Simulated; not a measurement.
# What PBE and HSE06 cost for Cs2ScTlCl6

The system is a crystal of composition Cs2ScTlCl6. A run at the HSE06 level (10 atoms, 2×2×2 k mesh) finished in 34 s, on 8 threads of an Arm Neoverse V2.

Cell: 10 atoms, space group Fm-3m, edges of 7.743 Å, angles of 60°, 32.83 Å³ per atom. Single points with forces, stress and bands on a path, computed with an electronic-structure code. Settings: no spin polarisation. Each run used 8 threads of an Arm Neoverse V2.

| Method | Basis | k mesh | Gap (eV) | Pressure (GPa) | Largest force (eV/Å) | Wall time | Notes |
| --- | --- | --- | --- | --- | --- | --- | --- |
| PBE | PAW, 420 eV | 4×4×4 | 3.30 | 1.5 | 0.004 | 3.7 s |  |
| r²SCAN | PAW, 500 eV | 4×4×4 | 3.64 | 0.7 | 0.013 | 3.5 s |  |
| HSE06 | PAW, 420 eV | 2×2×2 | 4.50 | 1.1 | 0.095 | 34 s | also fields on a grid |
| PBE0 | PAW, 420 eV | 2×2×2 | 5.23 | 1.1 | 0.101 | 34 s |  |

No ratio to PBE is drawn for r²SCAN, HSE06 or PBE0, since the runs differ in settings.

Starting cell: 10 atoms, space group Fm-3m, edges of 7.807 Å, angles of 60°, 33.64 Å³ per atom. Relaxation of cell and atoms, computed with an electronic-structure code. Settings: plane waves to 500 eV with PAW; a 4×4×4 k mesh; no spin polarisation. r²SCAN+rVV10 took 21 s on 8 threads of an Arm Neoverse V2. Result: relaxed volume 32.83 Å³/atom, gap 3.63 eV.

The HSE06 run was launched with `dft run input.yaml --threads 8 --pin off --max-ram 11059MiB --backend cpu --events-out ev --progress --plain --runs-dir out`.

Each time is the wall time of a single run on a shared host, where other jobs can slow it. The times of the program are those of a development build of December 2026. Gaps are read on the k mesh, which can miss the band edges. Results belong to these settings; their convergence is not shown here.
